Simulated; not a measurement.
# GaH4O3Cl: results and run times by method

GaH4O3Cl has 9 atoms, and is taken here as neutral and with spin multiplicity 1. A geometry optimisation at the B3LYP/def2-SVP level (112 basis functions) finished in 69 s, on 2 threads of an Arm Neoverse V2. Every run below took under five minutes.

Neighbour distances at the start: Ga–O 1.78 to 1.85 Å, Cl–H 1.31 Å, O–H 0.97 Å. No bond of normal length joins GaH3O3 and HCl, which come within 2.26 Å. Geometry optimisation, run with an electronic-structure code. Settings: def2-SVP (112 functions). B3LYP took 69 s on 2 threads of an Arm Neoverse V2. Result: energy −2612.76418 hartree, dipole 2.14 D.

Neighbour distances at the start: Ga–O 1.80 to 1.86 Å, Cl–H 1.32 Å, O–H 0.98 Å. No bond of normal length joins GaH3O3 and HCl, which come within 2.26 Å. Geometry optimisation, run with an electronic-structure code. Settings: def2-SVP (112 functions). BLYP-D4 took 40 s on 2 threads of an Arm Neoverse V2. Result: energy −2612.73345 hartree, dipole 1.87 D.

The B3LYP run was launched with `dft run input.yaml --threads 2 --pin off --max-ram 3072MiB --backend cpu --events-out ev --progress --plain --runs-dir out`.

Times are wall-clock times, each measured once on a host shared with other jobs, which makes it rough. The times of the program are those of a development build of December 2026. Unless noted, its times include a search for a lower state from other starts. The results hold for the settings shown, and need not be converged.
